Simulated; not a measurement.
# Ag8Te4: results and run times by method

Ag8Te4 has 12 atoms, and is taken here with a charge of +1 and with spin multiplicity 2. A run at the RPA@PBE/def2-TZVP level (520 basis functions) took 18 s, on one NVIDIA H100 GPU and 2 threads of an AMD EPYC 7R13 (Zen 3), building on an earlier run. Every run below took under a minute.

Neighbour distances: Te–Te 2.92 Å, Ag–Te 2.74 to 2.97 Å, Ag–Ag 2.73 to 3.01 Å. Single points, run with an electronic-structure code. Settings: unrestricted; no search from other starts. Hardware for each run: one NVIDIA H100 GPU and 2 threads of an AMD EPYC 7R13 (Zen 3).

| Method | Basis | Energy (hartree) | Correlation energy (hartree) | Wall time | Notes |
| --- | --- | --- | --- | --- | --- |
| PBE-D4 | def2-TZVP (520 functions) | −2248.53567 | – | 14 s | density fitting; core potential; started from an earlier run; also forces |
| r²SCAN-D4 | def2-TZVP (520 functions) | −2249.24644 | – | 18 s | density fitting; core potential; started from an earlier run |
| HF | STO-3G (324 functions) | −67361.99721 | – | 38 s |  |
| PBE0-D4 | def2-TZVP (520 functions) | −2248.43473 | – | 18 s | density fitting; core potential; started from an earlier run |
| MP2 | def2-TZVP (520 functions) | −2243.02755 | −5.85380 | 19 s | 16 frozen orbitals; core potential; started from an earlier run |
| RPA@PBE | def2-TZVP (520 functions) | −2244.31831 | −7.43798 | 18 s | 16 frozen orbitals; core potential; started from an earlier run |

No ratio to PBE-D4/def2-TZVP is drawn for the higher levels, since the runs differ in settings. ⟨S²⟩ of the unrestricted determinant reaches 5.13, against 0.75 for a pure spin state.

The RPA@PBE/def2-TZVP run was launched with `dft run in.yaml --threads 2 --pin off --events-out ev --progress --plain --max-ram 32768MiB --backend cuda --devices 0, --max-vram 18GiB`.

Times are wall-clock times, each measured once on a shared host, where other jobs can slow it. Other jobs may have used the GPU too. The times of the program are those of a development build of December 2026. The results hold for the settings shown, and need not be converged.
